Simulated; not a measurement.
The cost of calculations on AlH3SOF2

AlH3SOF2 has 8 atoms, and is taken here as neutral and with spin multiplicity 1. A geometry optimisation at the BHLYP-D4/def2-SVP level (93 basis functions) finished in 25 s, on 2 threads of an Arm Neoverse V2.

Neighbour distances at the start: Al–F 1.63 to 1.64 Å, Al–O 1.79 Å, S–H 1.34 to 1.35 Å, O–H 0.96 Å. No bond of normal length joins AlHOF2 and H2S, which come within 2.27 Å. Geometry optimisation, computed with an electronic-structure code. Settings: def2-SVP (93 functions). BHLYP-D4 took 25 s on 2 threads of an Arm Neoverse V2. Result: energy −917.03732 hartree, dipole 3.89 D.

Neighbour distances at the start: Al–F 1.67 Å, Al–O 1.76 Å, S–H 1.36 to 1.39 Å, O–H 0.97 Å. No bond of normal length joins AlHOF2 and H2S, which come within 2.21 Å. Geometry optimisation, run with an electronic-structure code. Settings: def2-SVP (93 functions). PBE took 22 s on 2 threads of an Intel Xeon Platinum 8488C (Sapphire Rapids). Result: energy −916.55095 hartree, dipole 3.58 D.

The BHLYP-D4 run was launched with:
    dft run input.yaml --threads 2 --pin off --max-ram 3072MiB --backend cpu --events-out ev --progress --plain --runs-dir out

Times are wall-clock times, each measured once on a shared host, where other jobs can slow it. The program was a development build of December 2026, and later builds may differ in speed. Unless noted, its times include a search for a lower state from other starts. Results belong to these settings; their convergence is not shown here.
